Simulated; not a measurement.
# TaH2: results and run times by method

The system is a crystal of composition TaH2. A relaxation of cell and atoms at the r²SCAN level (3 atoms, 8×8×8 k mesh) took 16 s, on 1 thread of an Arm Neoverse V1. Every run below took under a minute.

Starting cell: 3 atoms, space group I4/mmm, edges of 3.220 Å, angles of 115.8°, 115.8° and 97.4°, 8.29 Å³ per atom. Relaxation of cell and atoms, computed with an electronic-structure code. Settings: plane waves to 500 eV with PAW; an 8×8×8 k mesh; no spin polarisation. r²SCAN took 16 s on 1 thread of an Arm Neoverse V1. Result: relaxed volume 7.66 Å³/atom, no gap.

Starting cell: 3 atoms, edges of 3.177 Å, angles of 119.9°, 119.9° and 90.2°, 7.57 Å³ per atom. Relaxation of cell and atoms, run with an electronic-structure code. Settings: plane waves to 420 eV with PAW; an 18×18×18 k mesh; no spin polarisation. PBEsol took 33 s on 1 thread of an Arm Neoverse V1. Result: relaxed volume 7.56 Å³/atom, no gap.

The r²SCAN run was launched with `dft run input.yaml --threads 1 --pin off --max-ram 2560MiB --backend cpu --events-out ev --progress --plain --runs-dir out`.

Times are wall-clock times, each measured once on a host shared with other jobs, which makes it rough. The program was a development build of December 2026, and later builds may differ in speed. Results belong to these settings; their convergence is not shown here.
